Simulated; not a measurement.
# How long does HSE06 take for Si96C97?

The system is a supercell of composition Si96C97 with a charge of −2 per cell. A run at the HSE06 level (193 atoms, 1×1×1 shifted k mesh) took 84 s, on one NVIDIA GB200 GPU and 8 threads of an Arm Neoverse V2. Every run below took under five minutes.

Cell: 193 atoms, edges of 12.312, 15.994 and 10.076 Å, angles of 90°, 10.28 Å³ per atom. Single point with forces, populations and analysis of states, run with an electronic-structure code. Settings: plane waves to 420 eV with PAW; a 1×1×1 shifted k mesh; no spin polarisation; symmetry off. HSE06 took 84 s on one NVIDIA GB200 GPU and 8 threads of an Arm Neoverse V2. Result: gap 1.24 eV, largest force 0.566 eV/Å.

The forces show that the atoms are well away from equilibrium.

Starting cell: 193 atoms, edges of 12.312, 15.994 and 10.076 Å, angles of 90°, 10.28 Å³ per atom. Its atoms' positions may differ from those above. Relaxation of the atoms, run with an electronic-structure code. Further output: populations. Settings: plane waves to 420 eV with PAW; a 1×1×1 shifted k mesh; no spin polarisation; symmetry off. PBEsol took 24 s on one NVIDIA GB200 GPU and 8 threads of an Arm Neoverse V2. Result: gap 0.63 eV.

The HSE06 run was launched with `dft run in.yaml --threads 8 --pin off --max-ram 118750MiB --runs-dir r --events-out ev --progress --plain --backend cuda --devices 0, --max-vram 170GiB`.

Each time is the wall time of a single run on a shared host, where other jobs can slow it. Other jobs may have used the GPU too. The times of the program are those of a development build of December 2026. Gaps lie between the cell's highest filled and lowest empty level on the k mesh. Results belong to these settings; their convergence is not shown here.
